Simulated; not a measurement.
# The cost of calculations on BNH2

BNH2 has 4 atoms, and is taken here as neutral and with spin multiplicity 5, which need not be its ground state. A run at the CCSD(T)/def2-QZVPP level (174 basis functions) finished in 23 s, on 4 threads of an Arm Neoverse N1. Every run below took under a minute.

Neighbour distances: B–N 1.38 Å, N–H 1.01 Å, B–H 1.22 Å. Single points, run with an electronic-structure code. Settings: unrestricted.

| Method | Basis | Energy (hartree) | Correlation energy (hartree) | Dipole (D) | Wall time | Hardware | Notes |
| --- | --- | --- | --- | --- | --- | --- | --- |
| LDA | cc-pVDZ (38 functions) | −79.68781 | – | – | 0.27 s | 1 thread, Arm Neoverse V2 |  |
| PBE | cc-pVDZ (38 functions) | −80.34772 | – | – | 0.51 s | 1 thread, Arm Neoverse V2 |  |
| B97M-V | cc-pVDZ (38 functions) | −80.45305 | – | – | 2.5 s | 1 thread, Arm Neoverse V2 |  |
| r²SCAN | cc-pVDZ (38 functions) | −80.42225 | – | 4.00 | 1.5 s | 1 thread, Arm Neoverse V2 | also forces |
| HF | cc-pVDZ (38 functions) | −80.02995 | – | – | 1.1 s | 1 thread, Arm Neoverse V2 |  |
| B3LYP | cc-pVDZ (38 functions) | −80.45941 | – | – | 0.57 s | 1 thread, Arm Neoverse V2 |  |
| PBE0 | cc-pVDZ (38 functions) | −80.36103 | – | 4.19 | 0.66 s | 1 thread, Arm Neoverse V2 | also forces |
| ωB97M-V | cc-pVDZ (38 functions) | −80.40619 | – | 4.32 | 2.5 s | 1 thread, Arm Neoverse V2 | also forces |
| B2PLYP | cc-pVDZ (38 functions) | −80.36523 | – | – | 0.69 s | 1 thread, Arm Neoverse V2 | 2 frozen orbitals |
| MP2 | 6-31G* (34 functions) | −80.16779 | −0.15036 | – | 0.12 s | 1 thread, Arm Neoverse V2 | 2 frozen orbitals |
| RPA@PBE | cc-pVDZ (38 functions) | −80.34306 | −0.33882 | – | 0.75 s | 1 thread, Arm Neoverse V2 | 2 frozen orbitals |
| CCSD(T) | cc-pVDZ (38 functions) | −80.22820 | −0.19825 | – | 2.1 s | 1 thread, Arm Neoverse V2 | 2 frozen orbitals; also forces |
| CCSD(T) | def2-TZVPP (90 functions) | −80.30263 | −0.24584 | – | 2.0 s | 1 × NVIDIA H100 + 2 threads, AMD EPYC 7R13 (Zen 3) | 2 frozen orbitals |
| CCSD(T) | def2-QZVPP (174 functions) | −80.32174 | −0.26085 | – | 23 s | 4 threads, Arm Neoverse N1 | 2 frozen orbitals |
| BCCD(T) | cc-pVDZ (38 functions) | −80.23194 | −0.20199 | – | 1.7 s | 1 thread, Arm Neoverse V2 | no frozen orbitals |
| CCSDT | cc-pVDZ (38 functions) | −80.22915 | −0.19921 | – | 56 s | 1 thread, Arm Neoverse V2 | 2 frozen orbitals; also forces |
| CCSDT(Q) | cc-pVDZ (38 functions) | −80.22937 | −0.19942 | – | 12 s | 1 thread, Arm Neoverse V2 | 2 frozen orbitals |

No ratio to PBE/cc-pVDZ is drawn for the higher levels, because of different hardware or settings or searches for a lower state. CCSDT(Q)/cc-pVDZ lies 1.17 millihartree below CCSD(T)/cc-pVDZ.

The CCSD(T)/def2-QZVPP run was launched with `dft run in.yaml --threads 4 --pin off --events-out ev --progress --plain --max-ram 9574MiB`.

Times are wall-clock times, each measured once on a host shared with other jobs, which makes it rough. Other jobs may have used the GPU too. The program was a development build of December 2026, and later builds may differ in speed. Unless noted, its times include a search for a lower state from other starts. Results belong to these settings; their convergence is not shown here.
